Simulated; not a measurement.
# AsO: results and run times by method

AsO has 2 atoms, and is taken here with a charge of +1 and with spin multiplicity 5, which need not be its ground state. A run at the CCSD(T)/def2-QZVPP level (146 basis functions) took 90 s, on 1 thread of an Intel Xeon 6975P-C (Granite Rapids).

Neighbour distances: As–O 1.86 Å. Single points, computed with an electronic-structure code. Settings: def2-QZVPP (146 functions). Each one ran with 1 thread of an Intel Xeon 6975P-C (Granite Rapids).

| Method | Energy (hartree) | Correlation energy (hartree) | Wall time | Notes |
| --- | --- | --- | --- | --- |
| BLYP | −2310.64680 | – | 7.5 s | unrestricted |
| PBE | −2310.18309 | – | 7.5 s | unrestricted |
| B97M-V | −2310.15843 | – | 38 s | unrestricted |
| r²SCAN | −2310.55273 | – | 15 s | unrestricted |
| HF | −2308.70208 | – | 9.0 s | unrestricted |
| B3LYP | −2310.63810 | – | 9.0 s | unrestricted |
| PBE0 | −2310.25193 | – | 8.5 s | unrestricted |
| ωB97M-V | −2310.45824 | – | 22 s | unrestricted |
| B2PLYP | −2310.14811 | – | 12 s | 15 frozen orbitals; unrestricted |
| CCSD(T) | −2308.96057 | −0.27262 | 90 s | 15 frozen orbitals; restricted open-shell |

No ratio to PBE is drawn for the higher levels, because of different settings or searches for a lower state.

The CCSD(T) run was launched with `dft run in.yaml --threads 1 --pin off --events-out ev --progress --plain --max-ram 2393MiB`.

Each time is the wall time of a single run on a shared host, where other jobs can slow it. The times of the program are those of a development build of December 2026. Unless noted, its times include a search for a lower state from other starts. Results belong to these settings; their convergence is not shown here.
